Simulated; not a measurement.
# How long does CCSDTQ take for AlAsH2?

AlAsH2 has 4 atoms, and is taken here with a charge of +1 and with spin multiplicity 2. A run at the CCSDTQ/cc-pVDZ level (55 basis functions) took 83 s, on one NVIDIA H100 GPU and 2 threads of an AMD EPYC 7R13 (Zen 3). Every run below took under five minutes.

Neighbour distances: Al–As 2.35 Å, Al–H 1.59 Å. Single points, computed with an electronic-structure code.

| Method | Basis | Energy (hartree) | Correlation energy (hartree) | Wall time | Hardware | Notes |
| --- | --- | --- | --- | --- | --- | --- |
| PBE | cc-pVDZ (55 functions) | −2478.61450 | – | 12 s | 1 thread, AMD EPYC 7R13 (Zen 3) | unrestricted |
| r²SCAN | cc-pVDZ (55 functions) | −2479.04922 | – | 27 s | 1 thread, AMD EPYC 7R13 (Zen 3) | unrestricted |
| HF | cc-pVDZ (55 functions) | −2476.92651 | – | 3.4 s | 1 thread, AMD EPYC 7R13 (Zen 3) | unrestricted |
| B3LYP | cc-pVDZ (55 functions) | −2479.15801 | – | 5.5 s | 1 thread, AMD EPYC 7R13 (Zen 3) | unrestricted |
| PBE0 | cc-pVDZ (55 functions) | −2478.70186 | – | 7.5 s | 1 thread, AMD EPYC 7R13 (Zen 3) | unrestricted |
| ωB97M-V | cc-pVDZ (55 functions) | −2478.94582 | – | 21 s | 1 thread, AMD EPYC 7R13 (Zen 3) | unrestricted |
| B2PLYP | cc-pVDZ (55 functions) | −2478.54956 | – | 7.5 s | 1 thread, AMD EPYC 7R13 (Zen 3) | 19 frozen orbitals; unrestricted |
| RPA@PBE | cc-pVDZ (55 functions) | −2477.17109 | −0.29264 | 15 s | 1 thread, AMD EPYC 7R13 (Zen 3) | 19 frozen orbitals; unrestricted |
| CCSD(T) | cc-pVDZ (55 functions) | −2477.07921 | −0.15269 | 40 s | 1 thread, AMD EPYC 7R13 (Zen 3) | 19 frozen orbitals; unrestricted |
| CCSD(T) | cc-pVTZ (105 functions) | −2477.19570 | −0.18383 | 22 s | 1 × NVIDIA H100 + 2 threads, AMD EPYC 7R13 (Zen 3) | 19 frozen orbitals; unrestricted; also forces |
| CCSDT(Q) | cc-pVDZ (55 functions) | −2477.08103 | −0.16610 | 26 s | 1 thread, AMD EPYC 7R13 (Zen 3) | 19 frozen orbitals; restricted open-shell |
| CCSDTQ | cc-pVDZ (55 functions) | −2477.08108 | −0.16615 | 83 s | 1 × NVIDIA H100 + 2 threads, AMD EPYC 7R13 (Zen 3) | 19 frozen orbitals; restricted open-shell |

No ratio to PBE/cc-pVDZ is drawn for the higher levels, because of different hardware or settings or searches for a lower state. ⟨S²⟩ of the unrestricted determinant reaches 1.44, against 0.75 for a pure spin state. The T1 diagnostic reaches 0.069, so coupled cluster is less dependable here than usual.

The CCSDTQ/cc-pVDZ run was launched with `dft run in.yaml --threads 2 --pin off --events-out ev --progress --plain --max-ram 24576MiB --backend cuda --devices 0, --max-vram 18GiB`.

Times are wall-clock times, each measured once on a shared host, where other jobs can slow it. Other jobs may have used the GPU too. The program was a development build of December 2026, and later builds may differ in speed. Unless noted, its times include a search for a lower state from other starts. The results hold for the settings shown, and need not be converged.
